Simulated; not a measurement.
C5H9BS2: results and run times by method

C5H9BS2 (SMILES B1SCC(C2CC2)S1) has 17 atoms, and is taken here as neutral and with spin multiplicity 1. A run at the CCSD(T)/def2-SVP level (165 basis functions) took 50 s, on 4 threads of an Arm Neoverse V1.

Neighbour distances include: C–S 1.85 to 1.87 Å, B–S 1.79 Å, C–C 1.50 to 1.53 Å, C–H 1.09 to 1.10 Å. Single points, run with an electronic-structure code. Each run used 4 threads of an Arm Neoverse V1.

Method   Basis                       Energy (hartree)  Correlation energy (hartree)  Wall time  Notes
MP2      def2-TZVPP (396 functions)  −1015.73808       −1.28949                      14 s       16 frozen orbitals
CCSD(T)  def2-SVP (165 functions)    −1015.09809       −1.15849                      50 s       16 frozen orbitals

No cost ratio is given, since the runs differ in settings.

Another geometry was used too. Neighbour distances include: C–S 1.84 to 1.86 Å, B–S 1.77 Å, C–C 1.50 to 1.52 Å, C–H 1.08 to 1.09 Å. Single point, computed with an electronic-structure code. Settings: def2-SVP (165 functions); no search from other starts. r²SCAN-D4 took 2.9 s on 4 threads of an Arm Neoverse V1. Result: energy −1016.62241 hartree.

The CCSD(T)/def2-SVP run was launched with:
    dft run input.yaml --threads 4 --pin off --max-ram 7830MiB --events-out events.jsonl --progress --plain --runs-dir runs

Times are wall-clock times, each measured once on a shared host, where other jobs can slow it. The program was a development build of December 2026, and later builds may differ in speed. Unless noted, its times include a search for a lower state from other starts. The results hold for the settings shown, and need not be converged.
